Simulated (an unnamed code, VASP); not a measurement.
# How long does r²SCAN take for Cs2PdI6?

The system is a crystal of composition Cs2PdI6. A relaxation of cell and atoms at the r²SCAN+rVV10 level (9 atoms, 6×6×6 k mesh) needed 4.5 min in the unnamed code, on 4 threads of an Arm Neoverse V1.

Starting cell: 9 atoms, space group P-3m1, edges of 7.812, 7.812 and 6.985 Å, angles of 90°, 90° and 120°, 41.02 Å³ per atom. Relaxation of cell and atoms, run with the unnamed code. Settings: plane waves to 500 eV with PAW; a 6×6×6 k mesh; no spin polarisation. r²SCAN+rVV10 took 4.5 min on 4 threads of an Arm Neoverse V1. Result: relaxed volume 40.74 Å³/atom, gap 0.28 eV.

The cell is the same as at the start above. Single point with forces and stress, run with VASP 6.6.1. Settings: plane waves to 500 eV with PAW (Cs_sv, I, Pd); a 6×6×4 k mesh; no spin polarisation; PBEsol. Result: gap 0.17 eV, pressure 0.0 GPa, largest force 0.006 eV/Å.

The r²SCAN+rVV10 run was launched with `dft run input.yaml --threads 4 --pin off --max-ram 4608MiB --backend cpu --events-out ev --progress --plain --runs-dir out`.

Times are wall-clock times, each measured once on a shared host, where other jobs can slow it. The unnamed code was a development build of December 2026, and later builds may differ in speed. Gaps are read on the k mesh, which can miss the band edges. The results hold for the settings shown, and need not be converged.
